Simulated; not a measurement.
# The cost of calculations on BaAu2

The system is a crystal of composition BaAu2. A run at the r²SCAN level (6 atoms, 10×10×10 k mesh) took 91 s, on 1 thread of an Intel Xeon Platinum 8375C (Ice Lake). Every run below took under five minutes.

Cell: 6 atoms, space group I4_1/amd, edges of 9.301 Å, angles of 151.8°, 151.8° and 40.3°, 29.81 Å³ per atom. Single points with forces and stress, computed with an electronic-structure code. Settings: a 10×10×10 k mesh; no spin polarisation. Hardware for each run: 1 thread of an Intel Xeon Platinum 8375C (Ice Lake).

| Method | Basis | Gap (eV) | Pressure (GPa) | Largest force (eV/Å) | Wall time | Notes |
| --- | --- | --- | --- | --- | --- | --- |
| PBE | PAW, 420 eV | none | 0.0 | 0.007 | 3.2 min | also bands on a path, DOS, Bader charges and populations |
| r²SCAN | PAW, 500 eV | none | −1.3 | 0.001 | 91 s |  |

No cost ratio is given, since the runs differ in settings.

The r²SCAN run was launched with `dft run input.yaml --threads 1 --pin off --max-ram 2560MiB --backend cpu --events-out ev --progress --plain --runs-dir out`.

Each time is the wall time of a single run on a shared host, where other jobs can slow it. The program was a development build of December 2026, and later builds may differ in speed. Results belong to these settings; their convergence is not shown here.
